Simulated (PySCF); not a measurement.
# The cost of calculations on C10H10O2S2

C10H10O2S2 (SMILES COc1csc(-c2cc(OC)cs2)c1) has 24 atoms, and is taken here as neutral and with spin multiplicity 1. An NMR calculation at the PBE0/6-31G* level (224 basis functions) needed 71 s in PySCF, on 1 thread of an Arm Neoverse V2.

Neighbour distances: C–S 1.72 to 1.74 Å, C–O 1.36 to 1.41 Å, C–C 1.37 to 1.43 Å, C–H 1.07 to 1.09 Å. NMR calculation with field gradients, computed with PySCF 2.14.0 (with in-house routines). Settings: 6-31G* (224 functions); density fitting. PBE0 took 71 s on 1 thread of an Arm Neoverse V2. Result: mean C shielding 87.8 ppm, mean H shielding 27.67 ppm, HOMO–LUMO gap 4.47 eV.

The geometry is the same as above. Single point, run with PySCF 2.14.0 (with in-house routines). Settings: 6-31G* (224 functions); density fitting. HF took 14 s on 1 thread of an Arm Neoverse V2. Result: energy −1329.17973 hartree, HOMO–LUMO gap 9.65 eV.

Times are wall-clock times, each measured once on a host shared with other jobs, which makes it rough. Results belong to these settings; their convergence is not shown here.
